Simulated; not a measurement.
# Timings for Si7N: PBE and r²SCAN

The system is a crystal of composition Si7N. A run at the r²SCAN level (16 atoms, 6×6×6 k mesh) finished in 18 s, on 1 thread of an AMD EPYC 9R45 (Zen 5). Every run below took under five minutes.

Cell: 16 atoms, space group P6_3mc, edges of 7.334, 7.334 and 5.928 Å, angles of 90°, 90° and 120°, 17.26 Å³ per atom. Single points with forces and stress, computed with an electronic-structure code. Settings: a 6×6×6 k mesh; no spin polarisation. Each one ran with 1 thread of an AMD EPYC 9R45 (Zen 5).
- PBE (plane waves to 420 eV with PAW; also bands on a path, DOS, populations and fields on a grid): 72 s; no gap, pressure 0.0 GPa, largest force 0.009 eV/Å
- r²SCAN (plane waves to 500 eV with PAW): 18 s; no gap, pressure −1.6 GPa, largest force 0.088 eV/Å

No cost ratio is given, since the runs differ in settings.

The r²SCAN run was launched with `dft run input.yaml --threads 1 --pin off --max-ram 2560MiB --backend cpu --events-out ev --progress --plain --runs-dir out`.

Times are wall-clock times, each measured once on a shared host, where other jobs can slow it. The program was a development build of December 2026, and later builds may differ in speed. The results hold for the settings shown, and need not be converged.
